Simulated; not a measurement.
Timings for V3S: PBE and r²SCAN

The system is a crystal of composition V3S. A run at the r²SCAN level (16 atoms, 3×3×2 k mesh) needed 4.7 min, on 2 threads of an Arm Neoverse V2. Every run below took under five minutes.

Cell: 16 atoms, space group I-42m, edges of 7.079 Å, angles of 96°, 96° and 142.2°, 12.86 Å³ per atom. Single points with forces and stress, computed with an electronic-structure code. Settings: spin-polarised.

Method  Basis        k mesh  Gap (eV)  Pressure (GPa)  Largest force (eV/Å)  Net moment (μB)  Wall time  Hardware                    Notes
PBE     PAW, 420 eV  4×4×4   none      −2.7            0.950                 0.00             22 s       8 threads, Arm Neoverse V1  also populations
r²SCAN  PAW, 500 eV  3×3×2   none      −5.7            0.992                 0.31             4.7 min    2 threads, Arm Neoverse V2

No ratio is drawn from the two times, since the runs differ in hardware and settings. The forces show that the atoms are well away from equilibrium.

The r²SCAN run was launched with:
    dft run input.yaml --threads 2 --pin off --max-ram 5120MiB --backend cpu --events-out ev --progress --plain --runs-dir out

Each time is the wall time of a single run on a host shared with other jobs, which makes it rough. The program was a development build of December 2026, and later builds may differ in speed. With spin, its times can include a search for a lower state. The 3×3×2 mesh is coarse, and a denser one would cost more. Some runs may not have reached the lowest state. The results hold for the settings shown, and need not be converged.
